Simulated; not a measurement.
C12H20O4Ti: results and run times by method

C12H20O4Ti has 37 atoms, and is taken here with a charge of +1 and with spin multiplicity 2. A run at the PBE0-D4/def2-TZVP level (661 basis functions) finished in 8.6 s, on one NVIDIA H100 GPU and 2 threads of an AMD EPYC 7R13 (Zen 3). Every run below took under a minute.

Neighbour distances include: Ti–O 1.92 to 2.27 Å, Ti–C 2.09 to 2.10 Å, C–O 1.26 to 1.30 Å, C–C 1.39 to 1.52 Å. Single points, computed with an electronic-structure code. Settings: def2-TZVP (661 functions); unrestricted; no search from other starts; density fitting. Hardware for each run: one NVIDIA H100 GPU and 2 threads of an AMD EPYC 7R13 (Zen 3).

Method      Energy (hartree)  Wall time  Notes
PBE-D4      −1618.72976       7.5 s      started from an earlier run
PBE0-D4     −1618.75578       8.6 s
r²SCANh-D4  −1619.34684       13 s       started from an earlier run

No ratio to PBE-D4 is drawn for PBE0-D4 or r²SCANh-D4, because of different settings or a start from an earlier run.

The PBE0-D4 run was launched with:
    dft run in.yaml --threads 2 --pin off --events-out ev --progress --plain --max-ram 22528MiB --backend cuda --devices 0, --max-vram 18GiB

Times are wall-clock times, each measured once on a host shared with other jobs, which makes it rough. Other jobs may have used the GPU too. The program was a development build of December 2026, and later builds may differ in speed. Results belong to these settings; their convergence is not shown here.
